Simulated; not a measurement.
# Timings for GeSi2F: r²SCAN, CCSD(T) and more

GeSi2F (SMILES F[Si]1=[Ge]=[Si]1) has 4 atoms, and is taken here as neutral and with spin multiplicity 2. A run at the CCSD(T)/def2-SVP level (82 basis functions) took 28 s, on 1 thread of an Intel Xeon at 2.7 GHz.

Neighbour distances: Ge–Si 2.35 to 2.45 Å, Si–Si 2.15 Å, Si–F 1.62 Å. Single points, run with an electronic-structure code. Settings: unrestricted. Each one ran with 1 thread of an Intel Xeon at 2.7 GHz.

| Method | Basis | Energy (hartree) | Correlation energy (hartree) | Dipole (D) | Wall time | Notes |
| --- | --- | --- | --- | --- | --- | --- |
| PBE0 | def2-TZVPD (180 functions) | −2755.28694 | – | 0.83 | 30 s | also forces |
| MP2 | def2-TZVPP (163 functions) | −2753.38742 | −0.68300 | – | 51 s | 20 frozen orbitals |
| CCSD(T) | def2-SVP (82 functions) | −2752.70269 | −0.60000 | – | 28 s | 20 frozen orbitals |

No ratio to PBE0/def2-TZVPD is drawn for MP2/def2-TZVPP or CCSD(T)/def2-SVP, since the runs differ in settings.

Another geometry was used too. Neighbour distances: Ge–Si 2.23 to 2.47 Å, Si–Si 2.35 Å, Si–F 1.66 Å. Single point, computed with an electronic-structure code. Settings: def2-SVP (82 functions); unrestricted; no search from other starts. r²SCAN-D4 took 3.6 s on 1 thread of an Intel Xeon at 2.7 GHz. Result: energy −2755.18873 hartree.

The CCSD(T)/def2-SVP run was launched with `dft run input.yaml --threads 1 --pin off --max-ram 2610MiB --events-out events.jsonl --progress --plain --runs-dir runs`.

Each time is the wall time of a single run on a shared host, where other jobs can slow it. The times of the program are those of a development build of December 2026. Unless noted, its times include a search for a lower state from other starts. The results hold for the settings shown, and need not be converged.
